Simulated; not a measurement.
# Mg2Al5 at 8 levels of theory: results, times and hardware

Mg2Al5 has 7 atoms, and is taken here with a charge of +1 and with spin multiplicity 1. A run at the CCSD(T)/def2-TZVP level (249 basis functions) took 89 s, on 4 threads of an Intel Xeon 6975P-C (Granite Rapids), building on an earlier run. Every run below took under five minutes.

Neighbour distances: Al–Al 2.57 to 2.59 Å, Mg–Al 2.68 to 3.16 Å. Single points, computed with an electronic-structure code. Settings: no search from other starts. Hardware for each run: 4 threads of an Intel Xeon 6975P-C (Granite Rapids).

| Method | Basis | Energy (hartree) | Correlation energy (hartree) | HOMO–LUMO gap (eV) | Wall time | Notes |
| --- | --- | --- | --- | --- | --- | --- |
| PBE-D4 | def2-TZVP (249 functions) | −1611.24109 | – | 0.59 | 2.5 s | started from an earlier run; also forces |
| r²SCAN-D4 | def2-TZVP (249 functions) | −1611.94153 | – | 0.93 | 4.2 s | started from an earlier run |
| HF | STO-3G (63 functions) | −1588.80303 | – | 6.43 | 0.25 s |  |
| LC-ωPBE | def2-TZVP (249 functions) | −1611.45114 | – | 5.31 | 3.4 s | started from an earlier run |
| PBE0-D4 | def2-TZVP (249 functions) | −1611.36374 | – | 1.82 | 4.4 s | started from an earlier run |
| ωB97X-V | def2-TZVP (249 functions) | −1611.78283 | – | 5.05 | 9.5 s | started from an earlier run |
| RPA@PBE | def2-TZVP (249 functions) | −1609.74065 | −1.27448 | – | 4.8 s | 27 frozen orbitals; started from an earlier run |
| CCSD(T) | def2-TZVP (249 functions) | −1609.40714 | −0.87608 | – | 89 s | 27 frozen orbitals; started from an earlier run |

No ratio to PBE-D4/def2-TZVP is drawn for the higher levels, since the runs differ in settings.

The CCSD(T)/def2-TZVP run was launched with `dft run in.yaml --threads 4 --pin off --events-out ev --progress --plain --max-ram 4787MiB`.

Each time is the wall time of a single run on a host shared with other jobs, which makes it rough. The times of the program are those of a development build of December 2026. The results hold for the settings shown, and need not be converged.
